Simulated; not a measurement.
# Cd16Si16P31F: results and run times by method

The system is a supercell of composition Cd16Si16P31F with a charge of +2 per cell. A run at the HSE06 level (64 atoms, 1×1×1 shifted k mesh) needed 21 s, on one NVIDIA GB200 GPU and 8 threads of an Arm Neoverse V2.

Cell: 64 atoms, edges of 11.289, 11.289 and 10.501 Å, angles of 90°, 20.91 Å³ per atom. Single points with forces, populations and analysis of states, run with an electronic-structure code. Settings: a 1×1×1 shifted k mesh; no spin polarisation; symmetry off.
- LDA (plane waves to 420 eV with PAW): 14 s on one NVIDIA H100 GPU and 2 threads of an AMD EPYC 7R13 (Zen 3); gap 1.19 eV, largest force 0.296 eV/Å
- PBE (plane waves to 420 eV with PAW): 13 s on one NVIDIA H100 GPU and 2 threads of an AMD EPYC 7R13 (Zen 3); gap 1.24 eV, largest force 0.228 eV/Å
- r²SCAN (plane waves to 500 eV with PAW): 4.3 s on one NVIDIA GB200 GPU and 8 threads of an Arm Neoverse V2; gap 1.40 eV, largest force 0.324 eV/Å
- HSE06 (plane waves to 420 eV with PAW): 21 s on one NVIDIA GB200 GPU and 8 threads of an Arm Neoverse V2; gap 1.86 eV, largest force 0.379 eV/Å
- PBE0 (plane waves to 420 eV with PAW): 72 s on one NVIDIA H100 GPU and 2 threads of an AMD EPYC 7R13 (Zen 3); gap 2.55 eV, largest force 0.396 eV/Å

No ratio to PBE is drawn for r²SCAN, HSE06 or PBE0, because of different hardware or settings or a GPU on a shared host. The gap is 0.62 eV wider with HSE06 than with PBE.

The HSE06 run was launched with `dft run in.yaml --threads 8 --pin off --max-ram 118750MiB --runs-dir r --events-out ev --progress --plain --backend cuda --devices 0, --max-vram 170GiB`.

Each time is the wall time of a single run on a host shared with other jobs, which makes it rough. Other jobs may have used the GPU too. The program was a development build of December 2026, and later builds may differ in speed. Gaps lie between the cell's highest filled and lowest empty level on the k mesh. Results belong to these settings; their convergence is not shown here.
